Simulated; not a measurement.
# The cost of calculations on LiAgF2

The system is a crystal of composition LiAgF2. A run at the HSE06 level (4 atoms, 8×8×8 k mesh) finished in 3.9 min, on 4 threads of an Intel Xeon Platinum 8259CL (Cascade Lake). Every run below took under five minutes.

Cell: 4 atoms, space group R-3m, edges of 6.465 Å, angles of 26.5°, 11.85 Å³ per atom. Single points with forces and stress, run with an electronic-structure code. Settings: an 8×8×8 k mesh; no spin polarisation.
- PBE (plane waves to 420 eV with PAW): 1.0 s on 4 threads of an Arm Neoverse V2; gap 1.85 eV, pressure 3.8 GPa, largest force 0.099 eV/Å
- r²SCAN (plane waves to 500 eV with PAW): 7.6 s on 2 threads of an Arm Neoverse N1; gap 2.20 eV, pressure 0.0 GPa, largest force 0.000 eV/Å
- HSE06 (plane waves to 420 eV with PAW; also bands on a path and fields on a grid): 3.9 min on 4 threads of an Intel Xeon Platinum 8259CL (Cascade Lake); gap 3.31 eV, pressure 1.9 GPa, largest force 0.119 eV/Å

No ratio to PBE is drawn for r²SCAN or HSE06, since the runs differ in hardware and settings. The gap is 1.46 eV wider with HSE06 than with PBE.

Starting cell: 4 atoms, space group R-3m, edges of 6.539 Å, angles of 26.9°, 12.63 Å³ per atom. Relaxations of cell and atoms, run with an electronic-structure code. Further output: fields on a grid. Settings: an 8×8×8 k mesh; no spin polarisation. Each one ran with 2 threads of an Arm Neoverse V2.
- PBEsol (plane waves to 420 eV with PAW): 12 s; relaxed volume 11.77 Å³/atom, gap 1.80 eV
- r²SCAN (plane waves to 500 eV with PAW): 21 s; relaxed volume 11.85 Å³/atom, gap 2.20 eV

No ratio is drawn from the two times, since the runs differ in settings.

The HSE06 run was launched with `dft run input.yaml --threads 4 --pin off --max-ram 4608MiB --backend cpu --events-out ev --progress --plain --runs-dir out`.

Each time is the wall time of a single run on a shared host, where other jobs can slow it. The program was a development build of December 2026, and later builds may differ in speed. Gaps are read on the k mesh, which can miss the band edges. Results belong to these settings; their convergence is not shown here.
